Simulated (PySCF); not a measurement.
# NdOF at 2 levels of theory: results, times and hardware

NdOF has 3 atoms, and is taken here with a charge of −1 and with spin multiplicity 1. A run at the CAM-B3LYP level (59 basis functions) took 2.1 s in PySCF, on 2 threads of an Arm Neoverse V2, building on an earlier run. Every run below took under ten seconds.

Neighbour distances: Nd–F 2.28 Å, Nd–O 2.04 Å. Single points with forces, run with PySCF 2.14.0. Settings: Nd lcecp-0-SVP with ECP50, O def2-SVP, F def2-SVP (59 functions); density fitting; 4 f electrons in the core, outside the multiplicity; started from an earlier run. Hardware for each run: 2 threads of an Arm Neoverse V2.
- TPSS: 2.4 s; energy −202.78738 hartree, HOMO–LUMO gap 0.61 eV
- CAM-B3LYP: 2.1 s; energy −202.67779 hartree, HOMO–LUMO gap 3.77 eV

No cost ratio is given, because of a start from an earlier run. The highest filled level lies above zero in at least one run, where the extra charge is then held only by the finite basis.

The CAM-B3LYP run was launched with `OMP_NUM_THREADS=2 python run.py`.

Times are wall-clock times, each measured once on a host shared with other jobs, which makes it rough. The results hold for the settings shown, and need not be converged.
